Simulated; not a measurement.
# The cost of calculations on Pb3SnTe4

The system is a crystal of composition Pb3SnTe4. A run at the r²SCAN level (8 atoms, 8×8×4 k mesh) needed 2.2 min, on 1 thread of an Arm Neoverse V2. Every run below took under five minutes.

Cell: 8 atoms, space group P4/mmm, edges of 4.592, 4.592 and 13.013 Å, angles of 90°, 34.30 Å³ per atom. Single points with forces and stress, computed with an electronic-structure code. Settings: no spin polarisation.

| Method | Basis | k mesh | Gap (eV) | Pressure (GPa) | Largest force (eV/Å) | Wall time | Hardware | Notes |
| --- | --- | --- | --- | --- | --- | --- | --- | --- |
| PBEsol | PAW, 420 eV | 4×4×2 | 0.34 | −1.8 | 0.030 | 6.4 s | 4 threads, Arm Neoverse N1 |  |
| r²SCAN | PAW, 500 eV | 8×8×4 | 0.59 | 0.0 | 0.026 | 2.2 min | 1 thread, Arm Neoverse V2 | also populations |

No cost ratio is given, since the runs differ in hardware and settings.

The r²SCAN run was launched with `dft run input.yaml --threads 1 --pin off --max-ram 2560MiB --backend cpu --events-out ev --progress --plain --runs-dir out`.

Each time is the wall time of a single run on a shared host, where other jobs can slow it. The program was a development build of December 2026, and later builds may differ in speed. Gaps are read on the k mesh, which can miss the band edges. Results belong to these settings; their convergence is not shown here.
